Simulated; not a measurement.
# What r²SCAN and CCSD(T) cost for C2H5NaSi

C2H5NaSi (SMILES C=C[SiH2][Na]) has 9 atoms, and is taken here as neutral and with spin multiplicity 1. A run at the CCSD(T)/def2-TZVP level (161 basis functions) took 38 s, on 2 threads of an Arm Neoverse V1. Every run below took under a minute.

Neighbour distances include: Na–Si 2.77 Å, Si–C 1.89 Å, C–C 1.34 Å, Si–H 1.51 Å. Single points, computed with an electronic-structure code. Each run used 2 threads of an Arm Neoverse V1.
- PBE0 (def2-TZVPD, 197 functions; also forces): 6.3 s; energy −530.67811 hartree, HOMO–LUMO gap 3.36 eV, dipole 7.43 D
- CCSD(T) (def2-TZVP, 161 functions; 8 frozen orbitals): 38 s; energy −530.11093 hartree, correlation energy −0.68415 hartree

No cost ratio is given, since the runs differ in settings.

Another geometry was used too. Neighbour distances include: Na–Si 2.75 Å, Si–C 1.88 Å, C–C 1.32 Å, Si–H 1.48 Å. Single point, run with an electronic-structure code. Settings: def2-SVP (86 functions); no search from other starts. r²SCAN-D4 took 1.8 s on 2 threads of an Arm Neoverse V1. Result: energy −530.64383 hartree.

The CCSD(T)/def2-TZVP run was launched with `dft run input.yaml --threads 2 --pin off --max-ram 4350MiB --events-out events.jsonl --progress --plain --runs-dir runs`.

Times are wall-clock times, each measured once on a host shared with other jobs, which makes it rough. The times of the program are those of a development build of December 2026. Unless noted, its times include a search for a lower state from other starts. Results belong to these settings; their convergence is not shown here.
